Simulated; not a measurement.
How long does CCSD(T) take for C2H4BO?

C2H4BO has 8 atoms, and is taken here with a charge of −1 and with spin multiplicity 1. A run at the CCSD(T)/def2-TZVPPD level (219 basis functions) needed 90 s, on 2 threads of an Arm Neoverse V2. Every run below took under five minutes.

Neighbour distances: C–O 1.45 Å, B–C 1.32 to 1.56 Å, O–H 0.96 Å, C–H 1.07 to 1.10 Å. Single points, run with an electronic-structure code. Settings: def2-TZVPPD (219 functions). Each run used 2 threads of an Arm Neoverse V2.

Method     Energy (hartree)  Correlation energy (hartree)  HOMO–LUMO gap (eV)  Wall time  Notes
PBE-D4     −178.47388        –                             –                   2.3 s
r²SCAN-D4  −178.58852        –                             –                   4.5 s
B3LYP-D4   −178.71479        –                             –                   3.5 s
PBE0-D4    −178.48037        –                             3.08                2.7 s
ωB97M-V    −178.61990        –                             –                   11 s
CCSD(T)    −178.32491        −0.74786                      –                   90 s       4 frozen orbitals

At the same numerical settings on the same kind of machine, r²SCAN-D4 took about 2.0 times as long as PBE-D4, ωB97M-V about 4.6 times and CCSD(T) about 39 times. The highest filled level lies above zero in at least one run, where the extra charge is then held only by the finite basis.

The CCSD(T) run was launched with:
    dft run in.yaml --threads 2 --pin off --events-out ev --progress --plain --max-ram 4352MiB

Times are wall-clock times, each measured once on a host shared with other jobs, which makes it rough. The program was a development build of December 2026, and later builds may differ in speed. Unless noted, its times include a search for a lower state from other starts. The results hold for the settings shown, and need not be converged.
